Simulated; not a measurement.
# How long does r²SCAN take for SiHSeO2F?

SiHSeO2F (SMILES O=[SiH]O[Se]F) has 6 atoms, and is taken here as neutral and with spin multiplicity 1. A run at the r²SCAN-D4/def2-SVP level (97 basis functions) needed 2.5 s, on 1 thread of an Arm Neoverse V2. Every run below took under ten seconds.

Neighbour distances: Se–F 1.81 Å, Se–O 1.78 Å, Si–O 1.50 to 1.62 Å, Si–H 1.44 Å. Single points, run with an electronic-structure code. Each one ran with 1 thread of an Arm Neoverse V2.

| Method | Basis | Energy (hartree) | Wall time | Notes |
| --- | --- | --- | --- | --- |
| r²SCAN-D4 | def2-SVP (97 functions) | −2941.19383 | 2.5 s | no search from other starts |
| HF | STO-3G (43 functions) | −2905.33409 | 0.34 s |  |

No ratio is drawn from the two times, since the runs differ in settings.

The r²SCAN-D4/def2-SVP run was launched with `dft run input.yaml --threads 1 --pin off --max-ram 2610MiB --events-out events.jsonl --progress --plain --runs-dir runs`.

Each time is the wall time of a single run on a host shared with other jobs, which makes it rough. The times of the program are those of a development build of December 2026. Unless noted, its times include a search for a lower state from other starts. Results belong to these settings; their convergence is not shown here.
